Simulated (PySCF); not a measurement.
Timings for SbH3O3: PBE, CCSD(T) and more

SbH3O3 has 7 atoms, and is taken here as neutral and with spin multiplicity 1. A run at the CCSD(T)/def2-TZVP level (161 basis functions) took 14 min in PySCF, on 2 threads of an Intel Xeon at 2.5 GHz (Skylake/Cascade Lake).

Neighbour distances: Sb–O 1.95 Å, O–H 0.96 Å. Single points, computed with PySCF 2.14.0. Settings: density fitting; core potential. Hardware for each run: 2 threads of an Intel Xeon at 2.5 GHz (Skylake/Cascade Lake).

Method     Basis                       Energy (hartree)  Correlation energy (hartree)  HOMO–LUMO gap (eV)  Dipole (D)  Wall time  Notes
PBE-D4     def2-TZVPP (185 functions)  −467.67232        –                             5.22                0.48        29 s
SVWN5      def2-TZVPP (185 functions)  −465.94098        –                             5.22                0.55        20 s
r²SCAN-D4  def2-TZVPP (185 functions)  −467.89117        –                             5.80                0.50        41 s
B3LYP-D4   def2-TZVPP (185 functions)  −467.99421        –                             6.90                0.33        20 s
PBE0-D4    def2-TZVPP (185 functions)  −467.67091        –                             7.36                0.43        18 s
ωB97M-V    def2-TZVPP (185 functions)  −467.80048        –                             11.32               0.36        89 s
B2PLYP     def2-TZVPP (185 functions)  −467.55440        –                             –                   –           17 s       7 frozen orbitals
MP2        def2-QZVPP (343 functions)  −467.15420        −1.38037                      –                   –           15 s       7 frozen orbitals
CCSD(T)    def2-TZVP (161 functions)   −466.85023        −1.09702                      –                   –           14 min     7 frozen orbitals

With matching settings and hardware, r²SCAN-D4/def2-TZVPP took about 1.4 times as long as PBE-D4/def2-TZVPP, ωB97M-V/def2-TZVPP about 3.1 times and B2PLYP/def2-TZVPP about 0.59 times. A ratio under one can come from fewer iterations or a quieter host. No ratio to PBE-D4/def2-TZVPP is drawn for MP2/def2-QZVPP or CCSD(T)/def2-TZVP, since the runs differ in settings.

The CCSD(T)/def2-TZVP run was launched with:
    python input.py

Times are wall-clock times, each measured once on a host shared with other jobs, which makes it rough. The results hold for the settings shown, and need not be converged.
